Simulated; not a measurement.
CB6: results and run times by method

CB6 has 7 atoms, and is taken here as neutral and with spin multiplicity 5, which need not be its ground state. A run at the CCSD(T)/def2-TZVPP level (217 basis functions) finished in 4.2 min, on 4 threads of an AMD EPYC 9R45 (Zen 5), building on an earlier run. Every run below took under five minutes.

Neighbour distances: B–C 1.43 to 1.44 Å, B–B 1.57 to 2.01 Å. Single points, run with an electronic-structure code. Settings: unrestricted; no search from other starts. Hardware for each run: 4 threads of an AMD EPYC 9R45 (Zen 5).

Method     Basis                       Energy (hartree)  Correlation energy (hartree)  Wall time  Notes
PBE-D4     def2-TZVP (217 functions)   −186.61691        –                             1.4 s      started from an earlier run
B97M-V     def2-TZVP (217 functions)   −186.98019        –                             3.9 s      started from an earlier run
r²SCAN-D4  def2-TZVP (217 functions)   −186.78044        –                             2.5 s      started from an earlier run
HF         STO-3G (35 functions)       −183.17297        –                             0.10 s
PBE0-D4    def2-TZVP (217 functions)   −186.63394        –                             2.1 s      started from an earlier run
PBE-QIDH   def2-TZVP (217 functions)   −186.56493        –                             2.6 s      7 frozen orbitals; started from an earlier run
MP2        def2-TZVP (217 functions)   −186.26794        −0.60038                      1.4 s      7 frozen orbitals; started from an earlier run
CCSD(T)    def2-TZVPP (217 functions)  −186.36684        −0.69928                      4.2 min    7 frozen orbitals; started from an earlier run

No ratio to PBE-D4/def2-TZVP is drawn for the higher levels, because of different settings or a start from an earlier run. ⟨S²⟩ of the unrestricted determinant reaches 6.49, against 6.00 for a pure spin state. The T1 diagnostic reaches 0.049, so coupled cluster is less dependable here than usual.

The CCSD(T)/def2-TZVPP run was launched with:
    dft run in.yaml --threads 4 --pin off --events-out ev --progress --plain --max-ram 4787MiB

Each time is the wall time of a single run on a host shared with other jobs, which makes it rough. The program was a development build of December 2026, and later builds may differ in speed. Results belong to these settings; their convergence is not shown here.
